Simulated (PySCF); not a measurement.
# Timings for LaH5O: HF and TPSS

LaH5O has 7 atoms, and is taken here with a charge of −1 and with spin multiplicity 1. A run at the TPSS level (70 basis functions) finished in 4.3 s in PySCF, on 2 threads of an Arm Neoverse V2, building on an earlier run. Every run below took under ten seconds.

Neighbour distances: La–O 2.68 Å, La–H 2.46 to 2.64 Å, O–H 0.99 Å. Single points with forces, computed with PySCF 2.14.0. Settings: La lcecp-0-SVP with ECP47, H def2-SVP, O def2-SVP (70 functions); density fitting; one f electron in the core, outside the multiplicity; started from an earlier run. Each one ran with 2 threads of an Arm Neoverse V2.

| Method | Energy (hartree) | HOMO–LUMO gap (eV) | Wall time |
| --- | --- | --- | --- |
| TPSS | −104.24062 | 2.87 | 4.3 s |
| HF | −103.37188 | 8.09 | 1.1 s |

No cost ratio is given, because of a start from an earlier run.

The TPSS run was launched with `OMP_NUM_THREADS=2 python run.py`.

Times are wall-clock times, each measured once on a host shared with other jobs, which makes it rough. The results hold for the settings shown, and need not be converged.
